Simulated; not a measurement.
# Timings for HfSn2O6: PBE, r²SCAN and more

The system is a crystal of composition HfSn2O6. A run at the r²SCAN level (9 atoms, 12×12×4 k mesh) took 3.5 min, on 1 thread of an Intel Xeon at 2.7 GHz. Every run below took under five minutes.

Cell: 9 atoms, space group P-3m1, edges of 3.563, 3.563 and 9.219 Å, angles of 90°, 90° and 120°, 11.26 Å³ per atom. Single points with forces and stress, computed with an electronic-structure code. Settings: no spin polarisation. Hardware for each run: 1 thread of an Intel Xeon at 2.7 GHz.

| Method | Basis | k mesh | Gap (eV) | Pressure (GPa) | Largest force (eV/Å) | Wall time | Notes |
| --- | --- | --- | --- | --- | --- | --- | --- |
| PBE | PAW, 420 eV | 6×6×2 | 1.28 | 0.0 | 0.002 | 5.0 s |  |
| PBEsol | PAW, 420 eV | 12×12×4 | 1.21 | −7.0 | 0.047 | 2.8 min | also bands on a path, DOS, Bader charges, populations and fields on a grid |
| r²SCAN | PAW, 500 eV | 12×12×4 | 1.75 | −8.0 | 0.167 | 3.5 min | also bands on a path, DOS, Bader charges, populations and fields on a grid |

No ratio to PBE is drawn for r²SCAN, since the runs differ in settings.

The r²SCAN run was launched with `dft run input.yaml --threads 1 --pin off --max-ram 2560MiB --backend cpu --events-out ev --progress --plain --runs-dir out`.

Each time is the wall time of a single run on a host shared with other jobs, which makes it rough. The program was a development build of December 2026, and later builds may differ in speed. Gaps are read on the k mesh, which can miss the band edges. The results hold for the settings shown, and need not be converged.
